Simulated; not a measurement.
# The cost of calculations on CFGeLi

CFGeLi has 4 atoms, and is taken here as neutral and with spin multiplicity 1. A run at the CCSD(T)/def2-TZVPP level (129 basis functions) needed 55 s, on 1 thread of an Intel Xeon at 2.5 GHz (Skylake/Cascade Lake).

Neighbour distances include: Ge–C 1.74 Å, Li–Ge 2.84 Å, C–F 1.39 Å, Li–F 1.96 Å. Single points, computed with an electronic-structure code. Hardware for each run: 1 thread of an Intel Xeon at 2.5 GHz (Skylake/Cascade Lake).
- PBE0 (def2-TZVPD, 148 functions; also forces): 14 s; energy −2222.03251 hartree, HOMO–LUMO gap 3.93 eV, dipole 6.02 D
- CCSD(T) (def2-TZVPP, 129 functions; 11 frozen orbitals): 55 s; energy −2220.80979 hartree, correlation energy −0.72912 hartree

No ratio is drawn from the two times, since the runs differ in settings.

The CCSD(T)/def2-TZVPP run was launched with `dft run input.yaml --threads 1 --pin off --max-ram 2610MiB --events-out events.jsonl --progress --plain --runs-dir runs`.

Times are wall-clock times, each measured once on a host shared with other jobs, which makes it rough. The times of the program are those of a development build of December 2026. Unless noted, its times include a search for a lower state from other starts. Results belong to these settings; their convergence is not shown here.
